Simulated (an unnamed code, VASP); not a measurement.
# What r²SCAN cost for HfTl2Sb2

The system is a crystal of composition HfTl2Sb2. A relaxation of cell and atoms at the r²SCAN+rVV10 level (10 atoms, 6×6×2 k mesh) took 2.3 min in the unnamed code, on 4 threads of an Arm Neoverse V1.

Starting cell: 10 atoms, space group P6_3/mmc, edges of 4.118, 4.118 and 21.635 Å, angles of 90°, 90° and 120°, 31.78 Å³ per atom. Relaxation of cell and atoms, run with the unnamed code. Further output: fields on a grid. Settings: plane waves to 500 eV with PAW; a 6×6×2 k mesh; no spin polarisation. r²SCAN+rVV10 took 2.3 min on 4 threads of an Arm Neoverse V1. Result: relaxed volume 32.49 Å³/atom, no gap.

The cell is the same as at the start above. Single point with forces and stress, run with VASP 6.6.1. Settings: plane waves to 500 eV with PAW (Hf_pv, Sb, Tl_d); a 6×6×2 k mesh; no spin polarisation; PBEsol. Result: no gap, pressure −0.1 GPa, largest force 0.010 eV/Å.

The r²SCAN+rVV10 run was launched with `dft run input.yaml --threads 4 --pin off --max-ram 4608MiB --backend cpu --events-out ev --progress --plain --runs-dir out`.

Each time is the wall time of a single run on a shared host, where other jobs can slow it. The times of the unnamed code are those of a development build of December 2026. Results belong to these settings; their convergence is not shown here.
